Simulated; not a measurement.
# The cost of calculations on PN2H3

PN2H3 has 6 atoms, and is taken here as neutral and with spin multiplicity 1. A geometry optimisation at the PBE0-D4/def2-SVP level (61 basis functions) took 11 s, on 1 thread of an Arm Neoverse V2. Every run below took under a minute.

Neighbour distances at the start: P–N 2.10 Å, N–N 1.11 Å, P–H 1.38 to 1.41 Å. Geometry optimisations, run with an electronic-structure code. Settings: def2-SVP (61 functions).

| Method | Energy (hartree) | Dipole (D) | Wall time | Hardware |
| --- | --- | --- | --- | --- |
| PBE-D4 | −452.18597 | 0.82 | 5.0 s | 2 threads, Arm Neoverse V1 |
| PBE0-D4 | −452.21402 | 0.87 | 11 s | 1 thread, Arm Neoverse V2 |

No cost ratio is given, since the runs differ in hardware and settings.

The PBE0-D4 run was launched with `dft run input.yaml --threads 1 --pin off --max-ram 2048MiB --backend cpu --events-out ev --progress --plain --runs-dir out`.

Times are wall-clock times, each measured once on a shared host, where other jobs can slow it. The times of the program are those of a development build of December 2026. Unless noted, its times include a search for a lower state from other starts. The results hold for the settings shown, and need not be converged.
